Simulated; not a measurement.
The cost of calculations on In2H6O6

In2H6O6 has 14 atoms, and is taken here as neutral and with spin multiplicity 1. A run at the CCSD(T)/def2-SVP level (166 basis functions) needed 45 s, on 4 threads of an AMD EPYC 9R45 (Zen 5), building on an earlier run. Every run below took under a minute.

Neighbour distances: In–O 2.00 to 2.27 Å, O–O 1.34 to 1.51 Å, In–H 1.70 Å, O–H 0.96 to 0.97 Å. Single points, run with an electronic-structure code. Settings: no search from other starts; core potential; started from an earlier run. Each one ran with 4 threads of an AMD EPYC 9R45 (Zen 5).

Method     Basis                      Energy (hartree)  Correlation energy (hartree)  HOMO–LUMO gap (eV)  Dipole (D)  Wall time  Notes
PBE-D4     def2-TZVP (322 functions)  −834.90948        –                             2.76                3.39        2.1 s      also forces
r²SCAN-D4  def2-TZVP (322 functions)  −835.28837        –                             3.30                –           2.8 s
HF         def2-TZVP (322 functions)  −831.17556        –                             12.89               –           2.5 s
PBE0-D4    def2-TZVP (322 functions)  −834.87417        –                             5.63                –           4.2 s
ωB97X-V    def2-TZVP (322 functions)  −835.15564        –                             10.19               –           7.5 s
CCSD(T)    def2-SVP (166 functions)   −831.99851        −1.41127                      –                   –           45 s       14 frozen orbitals

No ratio to PBE-D4/def2-TZVP is drawn for the higher levels, since the runs differ in settings.

The CCSD(T)/def2-SVP run was launched with:
    dft run in.yaml --threads 4 --pin off --events-out ev --progress --plain --max-ram 4787MiB

Each time is the wall time of a single run on a shared host, where other jobs can slow it. The times of the program are those of a development build of December 2026. Results belong to these settings; their convergence is not shown here.
